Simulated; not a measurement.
# LiBSiH4O: results and run times by method

LiBSiH4O has 8 atoms, and is taken here as neutral and with spin multiplicity 1. A run at the CCSD(T)/def2-TZVPP level (179 basis functions) finished in 31 s, on 2 threads of an Arm Neoverse V2.

Neighbour distances include: Si–O 1.76 Å, Li–Si 2.45 Å, B–O 1.31 Å, Si–H 1.50 Å. Single points, run with an electronic-structure code. Settings: def2-TZVPP (179 functions). Each one ran with 2 threads of an Arm Neoverse V2.

| Method | Energy (hartree) | Correlation energy (hartree) | HOMO–LUMO gap (eV) | Wall time | Notes |
| --- | --- | --- | --- | --- | --- |
| PBE-D4 | −399.29460 | – | – | 1.8 s |  |
| r²SCAN-D4 | −399.50605 | – | – | 4.0 s |  |
| B3LYP-D4 | −399.64362 | – | – | 2.6 s |  |
| PBE0-D4 | −399.33471 | – | 4.35 | 2.3 s |  |
| ωB97M-V | −399.52364 | – | – | 9.0 s |  |
| CCSD(T) | −398.93232 | −0.56519 | – | 31 s | 7 frozen orbitals |

With matching settings and hardware, r²SCAN-D4 took about 2.3 times as long as PBE-D4, ωB97M-V about 5.1 times and CCSD(T) about 17 times.

The CCSD(T) run was launched with `dft run in.yaml --threads 2 --pin off --events-out ev --progress --plain --max-ram 4352MiB`.

Each time is the wall time of a single run on a shared host, where other jobs can slow it. The program was a development build of December 2026, and later builds may differ in speed. Unless noted, its times include a search for a lower state from other starts. Results belong to these settings; their convergence is not shown here.
